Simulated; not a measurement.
# SnH2SO: results and run times by method

SnH2SO has 5 atoms, and is taken here as neutral and with spin multiplicity 1. A run at the r²SCAN-D4/def2-SVP level (68 basis functions) took 2.1 s, on 1 thread of an Arm Neoverse V1. Every run below took under ten seconds.

Neighbour distances: Sn–O 1.81 Å, S–H 1.32 Å. No bond of normal length joins SnO and H2S, which come within 3.12 Å. Single points, run with an electronic-structure code. Each run used 1 thread of an Arm Neoverse V1.

| Method | Basis | Energy (hartree) | Wall time | Notes |
| --- | --- | --- | --- | --- |
| r²SCAN-D4 | def2-SVP (68 functions) | −688.73012 | 2.1 s | no search from other starts; core potential |
| HF | STO-3G (43 functions) | −6431.36271 | 0.59 s |  |

No cost ratio is given, since the runs differ in settings.

The r²SCAN-D4/def2-SVP run was launched with `dft run input.yaml --threads 1 --pin off --max-ram 2610MiB --events-out events.jsonl --progress --plain --runs-dir runs`.

Each time is the wall time of a single run on a shared host, where other jobs can slow it. The program was a development build of December 2026, and later builds may differ in speed. Unless noted, its times include a search for a lower state from other starts. Results belong to these settings; their convergence is not shown here.
